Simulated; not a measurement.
# ZrH2Cl2 at 4 levels of theory: results, times and hardware

ZrH2Cl2 has 5 atoms, and is taken here with a charge of −1 and with spin multiplicity 2. A run at the CCSD(T)/def2-TZVPD level (150 basis functions) needed 67 s, on 4 threads of an Arm Neoverse V2, building on an earlier run. Every run below took under five minutes.

Neighbour distances: Zr–Cl 2.32 Å, Zr–H 1.85 Å. Single points, run with an electronic-structure code. Settings: def2-TZVPD (150 functions); unrestricted; core potential. Hardware for each run: 4 threads of an Arm Neoverse V2.
- PBE-D4 (no search from other starts; started from an earlier run): 2.2 s; energy −968.47652 hartree
- r²SCAN-D4 (no search from other starts; started from an earlier run): 5.5 s; energy −968.80674 hartree
- PBE0-D4: 7.0 s; energy −968.52989 hartree
- CCSD(T) (10 frozen orbitals; no search from other starts; started from an earlier run): 67 s; energy −967.64010 hartree, correlation energy −0.75786 hartree

No ratio to PBE-D4 is drawn for r²SCAN-D4, PBE0-D4 or CCSD(T), because of different settings or a start from an earlier run. The highest filled level lies above zero in at least one run, where the extra charge is then held only by the finite basis.

The CCSD(T) run was launched with `dft run in.yaml --threads 4 --pin off --events-out ev --progress --plain --max-ram 3916MiB`.

Each time is the wall time of a single run on a host shared with other jobs, which makes it rough. The times of the program are those of a development build of December 2026. Unless noted, its times include a search for a lower state from other starts. The results hold for the settings shown, and need not be converged.
